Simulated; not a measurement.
What LDA and CCSD(T) cost for GeSiH4OCl2

GeSiH4OCl2 (SMILES Cl[SiH](Cl)[O][GeH3]) has 9 atoms, and is taken here as neutral and with spin multiplicity 1. A run at the CCSD(T)/def2-TZVPP level (261 basis functions) finished in 3.6 min, on 4 threads of an AMD EPYC 7B13 (Zen 3). Every run below took under five minutes.

Neighbour distances include: Ge–O 1.79 Å, Si–Cl 2.05 Å, Si–O 1.60 Å, Ge–H 1.53 Å. Single points, computed with an electronic-structure code. Each one ran with 4 threads of an AMD EPYC 7B13 (Zen 3).

Method        Basis                       Energy (hartree)  Correlation energy (hartree)  HOMO–LUMO gap (eV)  Dipole (D)  Wall time  Notes
LDA           def2-TZVPP (261 functions)  −3356.91888       –                             6.22                –           1.5 s
revPBE-D4     def2-TZVPP (261 functions)  −3364.37071       –                             6.47                –           2.1 s
B97M-V        def2-TZVPP (261 functions)  −3364.05527       –                             7.08                –           8.0 s
r²SCAN-D4     def2-TZVPP (261 functions)  −3364.64487       –                             7.10                2.02        4.9 s      also forces
HF            6-31G* (108 functions)      −3360.31689       –                             –                   2.47        3.8 s      also forces
CAM-B3LYP-D4  def2-TZVPP (261 functions)  −3364.91434       –                             11.14               –           4.7 s
HSE06-D4      def2-TZVPP (261 functions)  −3363.98539       –                             7.96                –           4.6 s
PBE0-D4       def2-TZVPP (261 functions)  −3364.01083       –                             8.74                –           4.2 s
PBE-QIDH      def2-TZVPP (261 functions)  −3363.42162       –                             –                   –           8.0 s      25 frozen orbitals
MP2           def2-QZVPP (476 functions)  −3362.15204       −1.31922                      –                   –           29 s       25 frozen orbitals
RPA@PBE       def2-TZVPP (261 functions)  −3362.26953       −1.60222                      –                   –           4.9 s      25 frozen orbitals
CCSD(T)       def2-TZVPP (261 functions)  −3361.82784       −1.07637                      –                   –           3.6 min    25 frozen orbitals

At the same numerical settings on the same kind of machine, PBE-QIDH/def2-TZVPP took about 5.5 times as long as LDA/def2-TZVPP, RPA@PBE/def2-TZVPP about 3.4 times and CCSD(T)/def2-TZVPP about 150 times. No ratio to LDA/def2-TZVPP is drawn for r²SCAN-D4/def2-TZVPP or MP2/def2-QZVPP, since the runs differ in settings.

The CCSD(T)/def2-TZVPP run was launched with:
    dft run in.yaml --threads 4 --pin off --events-out ev --progress --plain --max-ram 10444MiB

Times are wall-clock times, each measured once on a shared host, where other jobs can slow it. The times of the program are those of a development build of December 2026. Unless noted, its times include a search for a lower state from other starts. Results belong to these settings; their convergence is not shown here.
